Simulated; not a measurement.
# Timings for GaSiH4OCl: r²SCAN, CCSD(T) and more

GaSiH4OCl (SMILES [SiH3][O][GaH][Cl]) has 8 atoms, and is taken here as neutral and with spin multiplicity 1. A run at the CCSD(T)/def2-SVP level (102 basis functions) needed 9.6 s, on 2 threads of an AMD EPYC 7R43 (Zen 3). Every run below took under a minute.

Neighbour distances include: Ga–Cl 2.16 Å, Ga–O 1.77 Å, Si–O 1.66 Å, Ga–H 1.55 Å. Single points, run with an electronic-structure code. Hardware for each run: 2 threads of an AMD EPYC 7R43 (Zen 3).

| Method | Basis | Energy (hartree) | Correlation energy (hartree) | HOMO–LUMO gap (eV) | Dipole (D) | Wall time | Notes |
| --- | --- | --- | --- | --- | --- | --- | --- |
| PBE0 | def2-TZVPD (219 functions) | −2751.73958 | – | 7.39 | 1.43 | 11 s | also forces |
| MP2 | def2-TZVPP (219 functions) | −2749.83950 | −0.77245 | – | – | 6.3 s | 20 frozen orbitals |
| CCSD(T) | def2-SVP (102 functions) | −2749.12933 | −0.67176 | – | – | 9.6 s | 20 frozen orbitals |

No ratio to PBE0/def2-TZVPD is drawn for MP2/def2-TZVPP or CCSD(T)/def2-SVP, since the runs differ in settings.

Another geometry was used too. Neighbour distances include: Ga–Cl 2.07 Å, Ga–O 1.74 Å, Si–O 1.64 Å, Ga–H 1.53 Å. Single point, run with an electronic-structure code. Settings: def2-SVP (102 functions); no search from other starts. r²SCAN-D4 took 3.6 s on 2 threads of an AMD EPYC 7R43 (Zen 3). Result: energy −2751.63979 hartree.

The CCSD(T)/def2-SVP run was launched with `dft run input.yaml --threads 2 --pin off --max-ram 4350MiB --events-out events.jsonl --progress --plain --runs-dir runs`.

Each time is the wall time of a single run on a shared host, where other jobs can slow it. The times of the program are those of a development build of December 2026. Unless noted, its times include a search for a lower state from other starts. Results belong to these settings; their convergence is not shown here.
